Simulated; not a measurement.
# C5H6BNS: results and run times by method

C5H6BNS (SMILES Bc1ncc(C=C)s1) has 14 atoms, and is taken here as neutral and with spin multiplicity 1. A run at the CCSD(T)/def2-SVP level (146 basis functions) took 2.6 min, on 2 threads of an AMD EPYC (Zen 3). Every run below took under five minutes.

Neighbour distances include: C–S 1.73 to 1.79 Å, C–N 1.33 to 1.35 Å, C–C 1.35 to 1.45 Å, B–C 1.53 Å. Single points, run with an electronic-structure code. Hardware for each run: 2 threads of an AMD EPYC (Zen 3).

| Method | Basis | Energy (hartree) | Correlation energy (hartree) | Wall time | Notes |
| --- | --- | --- | --- | --- | --- |
| MP2 | def2-TZVPP (343 functions) | −670.82071 | −1.26828 | 64 s | 12 frozen orbitals |
| CCSD(T) | def2-SVP (146 functions) | −670.24485 | −1.13350 | 2.6 min | 12 frozen orbitals |

No cost ratio is given, since the runs differ in settings.

Another geometry was used too. Neighbour distances include: C–S 1.72 to 1.78 Å, C–N 1.30 to 1.33 Å, C–C 1.33 to 1.44 Å, B–C 1.53 Å. Single point, computed with an electronic-structure code. Settings: def2-SVP (146 functions); no search from other starts. r²SCAN-D4 took 11 s on 2 threads of an AMD EPYC (Zen 3). Result: energy −671.37922 hartree, HOMO–LUMO gap 3.02 eV.

The CCSD(T)/def2-SVP run was launched with `dft run input.yaml --threads 2 --pin off --max-ram 5220MiB --events-out events.jsonl --progress --plain --runs-dir runs`.

Times are wall-clock times, each measured once on a shared host, where other jobs can slow it. The program was a development build of December 2026, and later builds may differ in speed. Unless noted, its times include a search for a lower state from other starts. Results belong to these settings; their convergence is not shown here.
